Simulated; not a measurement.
# CHPSn at 2 levels of theory: results, times and hardware

CHPSn (SMILES [C]1#[P]=[SnH]1) has 4 atoms, and is taken here as neutral and with spin multiplicity 1. A run at the r²SCAN-D4/def2-SVP level (63 basis functions) needed 3.0 s, on 1 thread of an Intel Xeon at 2.5 GHz (Skylake/Cascade Lake). Every run below took under ten seconds.

Neighbour distances: Sn–P 2.87 Å, Sn–C 2.20 Å, C–P 1.61 Å, Sn–H 1.92 Å. Single points, run with an electronic-structure code. Each one ran with 1 thread of an Intel Xeon at 2.5 GHz (Skylake/Cascade Lake).

| Method | Basis | Energy (hartree) | Wall time | Notes |
| --- | --- | --- | --- | --- |
| r²SCAN-D4 | def2-SVP (63 functions) | −594.14006 | 3.0 s | no search from other starts; core potential |
| HF | STO-3G (42 functions) | −6337.99837 | 1.9 s |  |

No cost ratio is given, since the runs differ in settings.

The r²SCAN-D4/def2-SVP run was launched with `dft run input.yaml --threads 1 --pin off --max-ram 2610MiB --events-out events.jsonl --progress --plain --runs-dir runs`.

Each time is the wall time of a single run on a shared host, where other jobs can slow it. The program was a development build of December 2026, and later builds may differ in speed. Unless noted, its times include a search for a lower state from other starts. The results hold for the settings shown, and need not be converged.
